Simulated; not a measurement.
# CH4FGe: results and run times by method

CH4FGe has 7 atoms, and is taken here with a charge of −1 and with spin multiplicity 1. A run at the CCSD(T)/def2-TZVPPD level (199 basis functions) took 2.5 min, on 2 threads of an Intel Xeon Platinum 8259CL (Cascade Lake).

Neighbour distances: Ge–C 1.89 Å, C–F 1.38 Å, Ge–H 1.56 to 1.58 Å, H–H 0.76 Å. No bond of normal length joins CH2FGe and H2, which come within 2.48 Å. Single points, run with an electronic-structure code. Settings: def2-TZVPPD (199 functions). Each run used 2 threads of an Intel Xeon Platinum 8259CL (Cascade Lake).

| Method | Energy (hartree) | Correlation energy (hartree) | HOMO–LUMO gap (eV) | Wall time | Notes |
| --- | --- | --- | --- | --- | --- |
| PBE-D4 | −2216.83764 | – | – | 3.5 s |  |
| r²SCAN-D4 | −2217.21827 | – | – | 7.0 s |  |
| B3LYP-D4 | −2217.35846 | – | – | 6.5 s |  |
| PBE0-D4 | −2216.88153 | – | 3.61 | 6.0 s |  |
| ωB97M-V | −2217.11737 | – | – | 17 s |  |
| CCSD(T) | −2215.65983 | −0.76656 | – | 2.5 min | 11 frozen orbitals |

At the same numerical settings on the same kind of machine, r²SCAN-D4 took about 2.0 times as long as PBE-D4, ωB97M-V about 4.8 times and CCSD(T) about 43 times.

The CCSD(T) run was launched with `dft run in.yaml --threads 2 --pin off --events-out ev --progress --plain --max-ram 4352MiB`.

Each time is the wall time of a single run on a host shared with other jobs, which makes it rough. The times of the program are those of a development build of December 2026. Unless noted, its times include a search for a lower state from other starts. The results hold for the settings shown, and need not be converged.
